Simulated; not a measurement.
# What PBE and r²SCAN cost for TaW30

The system is a supercell of composition TaW30. A run at the r²SCAN level (31 atoms, 2×2×2 k mesh) took 12 s, on 8 threads of an Intel Xeon Platinum 8259CL (Cascade Lake).

Cell: 31 atoms, edges of 9.006 Å, angles of 60°, 16.66 Å³ per atom. Single points with forces, computed with an electronic-structure code. Settings: no spin polarisation. Each one ran with 8 threads of an Intel Xeon Platinum 8259CL (Cascade Lake).

| Method | Basis | k mesh | Gap (eV) | Largest force (eV/Å) | Wall time |
| --- | --- | --- | --- | --- | --- |
| PBE | PAW (an earlier set), 420 eV | 4×4×4 | none | 0.291 | 27 s |
| r²SCAN | PAW (an earlier set), 500 eV | 2×2×2 | none | 0.073 | 12 s |

No cost ratio is given, since the runs differ in settings.

The r²SCAN run was launched with `dft run input.yaml --threads 8 --pin off --max-ram 18841MiB --backend cpu --events-out ev --progress --plain --runs-dir out`.

Each time is the wall time of a single run on a shared host, where other jobs can slow it. The program was a development build of December 2026, and later builds may differ in speed. Results belong to these settings; their convergence is not shown here.
